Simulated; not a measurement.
The cost of calculations on Hf30GeO64

The system is a supercell of composition Hf30GeO64. A run at the r²SCAN level (95 atoms, 1×1×1 shifted k mesh) took 6.2 s, on one NVIDIA GB200 GPU and 8 threads of an Arm Neoverse V2. Every run below took under a minute.

Cell: 95 atoms, edges of 10.457, 10.035 and 10.083 Å, angles of 90°, 11.14 Å³ per atom. Single point with forces, populations and analysis of states, computed with an electronic-structure code. Settings: plane waves to 500 eV with PAW; a 1×1×1 shifted k mesh; no spin polarisation; symmetry off. r²SCAN took 6.2 s on one NVIDIA GB200 GPU and 8 threads of an Arm Neoverse V2. Result: gap 0.04 eV, largest force 0.291 eV/Å.

Starting cell: 95 atoms, edges of 10.457, 10.035 and 10.083 Å, angles of 90°, 11.14 Å³ per atom. Its atoms' positions may differ from those above. Relaxation of the atoms, run with an electronic-structure code. Further output: populations. Settings: plane waves to 420 eV with PAW; a 1×1×1 shifted k mesh; no spin polarisation; symmetry off. PBEsol took 14 s on one NVIDIA GB200 GPU and 8 threads of an Arm Neoverse V2. Result: gap 0.04 eV.

The r²SCAN run was launched with:
    dft run in.yaml --threads 8 --pin off --max-ram 118750MiB --runs-dir r --events-out ev --progress --plain --backend cuda --devices 0, --max-vram 170GiB

Each time is the wall time of a single run on a host shared with other jobs, which makes it rough. Other jobs may have used the GPU too. The times of the program are those of a development build of December 2026. Gaps lie between the cell's highest filled and lowest empty level on the k mesh. The results hold for the settings shown, and need not be converged.
